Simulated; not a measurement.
# Timings for GeSiH5SOF: B97M-V and r²SCANh

GeSiH5SOF has 10 atoms, and is taken here with a charge of −1 and with spin multiplicity 2. A run at the r²SCANh-D3(BJ)/def2-SVP level (121 basis functions) needed 13 s, on 4 threads of an Arm Neoverse V2. Every run below took under a minute.

Neighbour distances include: Ge–O 1.79 Å, Si–S 2.12 Å, Si–F 1.60 Å, Si–O 1.61 Å. Single points, run with an electronic-structure code. Settings: unrestricted. Each run used 4 threads of an Arm Neoverse V2.

| Method | Basis | Energy (hartree) | Wall time |
| --- | --- | --- | --- |
| B97M-V | def2-TZVPP (264 functions) | −2942.36662 | 46 s |
| r²SCANh-D3(BJ) | def2-SVP (121 functions) | −2942.06776 | 13 s |

No ratio is drawn from the two times, since the runs differ in settings.

The r²SCANh-D3(BJ)/def2-SVP run was launched with `dft run in.yaml --threads 4 --pin off --events-out ev --progress --plain --max-ram 10444MiB`.

Each time is the wall time of a single run on a host shared with other jobs, which makes it rough. The program was a development build of December 2026, and later builds may differ in speed. Unless noted, its times include a search for a lower state from other starts. Results belong to these settings; their convergence is not shown here.
